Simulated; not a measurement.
# MnGa31As32: results and run times by method

The system is a supercell of composition MnGa31As32. A run at the HSE06 level (64 atoms, 1×1×1 shifted k mesh) took 2.0 min, on one NVIDIA GB300 GPU and 32 threads of an Arm Neoverse V2. Every run below took under five minutes.

Cell: 64 atoms, edges of 11.320 Å, angles of 90°, 22.67 Å³ per atom. Single points with forces, populations and analysis of states, computed with an electronic-structure code. Settings: a 1×1×1 shifted k mesh; spin-polarised; symmetry off. Hardware for each run: one NVIDIA GB300 GPU and 32 threads of an Arm Neoverse V2.
- r²SCAN (plane waves to 500 eV with PAW): 16 s; gap 0.11 eV, largest force 0.475 eV/Å, net moment 4.00 μB
- HSE06 (plane waves to 420 eV with PAW): 2.0 min; largest force 0.779 eV/Å

No ratio is drawn from the two times, since the runs differ in settings. At one k point in this cell, the results of HSE06 may be off.

The HSE06 run was launched with `dft run in.yaml --threads 32 --pin off --max-ram 171000MiB --runs-dir r --events-out ev --progress --plain --backend cuda --devices 0,`.

Times are wall-clock times, each measured once on a host shared with other jobs, which makes it rough. Other jobs may have used the GPU too. The times of the program are those of a development build of December 2026. With spin, its times can include a search for a lower state. Gaps lie between the cell's highest filled and lowest empty level on the k mesh. Results belong to these settings; their convergence is not shown here.
